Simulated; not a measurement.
# CH3AlSiSn: results and run times by method

CH3AlSiSn has 7 atoms, and is taken here as neutral and with spin multiplicity 1. A run at the r²SCAN-D4/def2-SVP level (91 basis functions) finished in 3.9 s, on 1 thread of an Arm Neoverse V1. Every run below took under ten seconds.

Neighbour distances include: Al–Sn 2.52 Å, Al–Si 2.59 Å, Si–C 1.78 Å, Al–C 1.96 Å. Single points, computed with an electronic-structure code. Each one ran with 1 thread of an Arm Neoverse V1.

| Method | Basis | Energy (hartree) | Wall time | Notes |
| --- | --- | --- | --- | --- |
| r²SCAN-D4 | def2-SVP (91 functions) | −785.82386 | 3.9 s | no search from other starts; core potential |
| HF | STO-3G (53 functions) | −6526.82882 | 0.89 s |  |

No cost ratio is given, since the runs differ in settings.

The r²SCAN-D4/def2-SVP run was launched with `dft run input.yaml --threads 1 --pin off --max-ram 2610MiB --events-out events.jsonl --progress --plain --runs-dir runs`.

Times are wall-clock times, each measured once on a shared host, where other jobs can slow it. The program was a development build of December 2026, and later builds may differ in speed. Unless noted, its times include a search for a lower state from other starts. The results hold for the settings shown, and need not be converged.
